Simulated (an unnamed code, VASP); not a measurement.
# The cost of calculations on In7AlSbAs7

The system is an interface cell of composition In7AlSbAs7. A run at the HSE06 level (16 atoms, 4×3×1 k mesh) needed 24 min in VASP, on one NVIDIA H100 GPU and 4 MPI ranks on an AMD EPYC 7R13 (Zen 3).

Cell: 16 atoms, edges of 4.304, 6.087 and 17.223 Å, angles of 90°. Single points with forces, stress and fields on a grid, computed with VASP 6.6.1. Settings: no spin polarisation.

| Method | Basis | k mesh | Gap (eV) | Largest force (eV/Å) | Wall time | Hardware | Notes |
| --- | --- | --- | --- | --- | --- | --- | --- |
| PBEsol | PAW (Al, As, In_d, Sb), 400 eV | 6×4×2 | 0.02 | 0.018 | 11 min | 1 MPI rank, Intel Xeon |  |
| r²SCAN | PAW (Al, As, In_d, Sb), 440 eV | 4×3×1 | 0.27 | 0.087 | 10 min | 1 MPI rank, Intel Xeon |  |
| HSE06 | PAW (Al, As, In_d, Sb), 400 eV | 4×3×1 | 0.57 | 0.097 | 24 min | 1 × NVIDIA H100 + 4 MPI ranks, AMD EPYC 7R13 (Zen 3) | PRECFOCK = Fast |

No ratio to PBEsol is drawn for r²SCAN or HSE06, since the runs differ in hardware or settings. The times of r²SCAN and HSE06 include a first step with PBE, which took 3.1 min and 69 s. A busy host probably lengthened the run of HSE06.

The cell is the same as above. Single points with forces, populations and analysis of states, run with the unnamed code. Settings: a 4×3×1 k mesh; no spin polarisation. Each run used one NVIDIA GB300 GPU and 8 threads of an Arm Neoverse V2.

| Method | Basis | Gap (eV) | Largest force (eV/Å) |
| --- | --- | --- | --- |
| r²SCAN | PAW, 500 eV | 0.27 | 0.104 |
| HSE06 | PAW, 420 eV | 0.57 | 0.084 |

Each step of the HSE06 (VASP) run was launched with `mpirun -np 4 vasp_std > vasp.out`.

Times are wall-clock times, each measured once on a host shared with other jobs, which makes it rough. Other jobs may have used the GPU too. Gaps lie between the cell's highest filled and lowest empty level on the k mesh. The results hold for the settings shown, and need not be converged.
